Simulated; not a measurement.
The cost of calculations on CH2AlFSn

CH2AlFSn has 6 atoms, and is taken here as neutral and with spin multiplicity 1. A run at the r²SCAN-D4/def2-SVP level (82 basis functions) needed 0.68 s, on 2 threads of an Intel Xeon 6975P-C (Granite Rapids). Every run below took under ten seconds.

Neighbour distances: Sn–C 2.13 Å, Al–F 1.67 Å, Al–C 2.21 Å, C–H 1.10 Å. Single points, computed with an electronic-structure code. Each run used 2 threads of an Intel Xeon 6975P-C (Granite Rapids).

Method     Basis                    Energy (hartree)  HOMO–LUMO gap (eV)  Wall time  Notes
r²SCAN-D4  def2-SVP (82 functions)  −595.67517        0.37                0.68 s     no search from other starts; core potential
HF         STO-3G (48 functions)    −6338.77015       –                   0.34 s

No ratio is drawn from the two times, since the runs differ in settings.

The r²SCAN-D4/def2-SVP run was launched with:
    dft run input.yaml --threads 2 --pin off --max-ram 4350MiB --events-out events.jsonl --progress --plain --runs-dir runs

Times are wall-clock times, each measured once on a shared host, where other jobs can slow it. The times of the program are those of a development build of December 2026. Unless noted, its times include a search for a lower state from other starts. Results belong to these settings; their convergence is not shown here.
